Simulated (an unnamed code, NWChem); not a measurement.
InSiH4F: results and run times by method

InSiH4F (SMILES F[SiH2][InH2]) has 7 atoms, and is taken here as neutral and with spin multiplicity 1. A run at the CCSD(T)/def2-TZVPP level (179 basis functions) finished in 51 s in the unnamed code, on 2 threads of an Arm Neoverse V2.

Neighbour distances: In–Si 2.58 Å, Si–F 1.61 Å, In–H 1.73 Å, Si–H 1.49 Å. Single points, computed with the unnamed code. Settings: core potential. Each one ran with 2 threads of an Arm Neoverse V2.

Method        Basis                       Energy (hartree)  Correlation energy (hartree)  HOMO–LUMO gap (eV)  Dipole (D)  Wall time  Notes
BLYP-D4       def2-TZVPP (179 functions)  −581.90596        –                             3.26                –           1.9 s
revPBE-D4     def2-TZVPP (179 functions)  −581.92266        –                             3.40                –           1.6 s
B97M-V        def2-TZVPP (179 functions)  −581.85376        –                             3.63                –           8.0 s
r²SCAN-D4     def2-TZVPP (179 functions)  −581.96026        –                             3.82                1.13        4.0 s      also forces
CAM-B3LYP-D4  def2-TZVPP (179 functions)  −581.92533        –                             7.21                –           2.7 s
HSE06-D4      def2-TZVPP (179 functions)  −581.72730        –                             4.39                –           2.6 s
PBE0-D4       def2-TZVPP (179 functions)  −581.74012        –                             5.14                –           2.3 s
PBE-QIDH      def2-TZVPP (179 functions)  −581.43511        –                             –                   –           4.3 s      10 frozen orbitals
MP2           def2-QZVPP (329 functions)  −580.90507        −0.88814                      –                   –           11 s       10 frozen orbitals
RPA@PBE       def2-TZVPP (179 functions)  −581.00420        −1.05627                      –                   –           4.1 s      10 frozen orbitals
CCSD(T)       def2-TZVPP (179 functions)  −580.71134        −0.71003                      –                   –           51 s       10 frozen orbitals

With matching settings and hardware, PBE-QIDH/def2-TZVPP took about 2.2 times as long as BLYP-D4/def2-TZVPP, RPA@PBE/def2-TZVPP about 2.1 times and CCSD(T)/def2-TZVPP about 26 times. No ratio to BLYP-D4/def2-TZVPP is drawn for r²SCAN-D4/def2-TZVPP or MP2/def2-QZVPP, since the runs differ in settings.

Another geometry was used too. Neighbour distances: In–Si 2.60 Å, Si–F 1.62 Å, In–H 1.77 Å, Si–H 1.47 Å. Single points, computed with NWChem 7.3.0. Each run used 1 thread of an Intel Xeon Platinum 8488C (Sapphire Rapids).

Method  Basis                    Energy (hartree)  Correlation energy (hartree)  HOMO–LUMO gap (eV)  Dipole (D)  Notes
PBE     def2-SVP (78 functions)  −581.45235        –                             3.39                1.33        core potential; also forces
HF      def2-SVP (78 functions)  −579.75078        –                             10.40               1.84        core potential; also forces
PBE0    def2-SVP (78 functions)  −581.48718        –                             5.25                1.52        core potential; also forces
MP2     STO-3G (45 functions)    −6068.91921       −0.07818                      –                   –           24 frozen orbitals; also forces
CCSD    3-21G (61 functions)     −6103.59594       −0.23670                      –                   –           24 frozen orbitals

The CCSD(T)/def2-TZVPP run was launched with:
    dft run in.yaml --threads 2 --pin off --events-out ev --progress --plain --max-ram 4352MiB

Times are wall-clock times, each measured once on a shared host, where other jobs can slow it. The times of the unnamed code are those of a development build of December 2026. Unless noted, its times include a search for a lower state from other starts. Results belong to these settings; their convergence is not shown here.
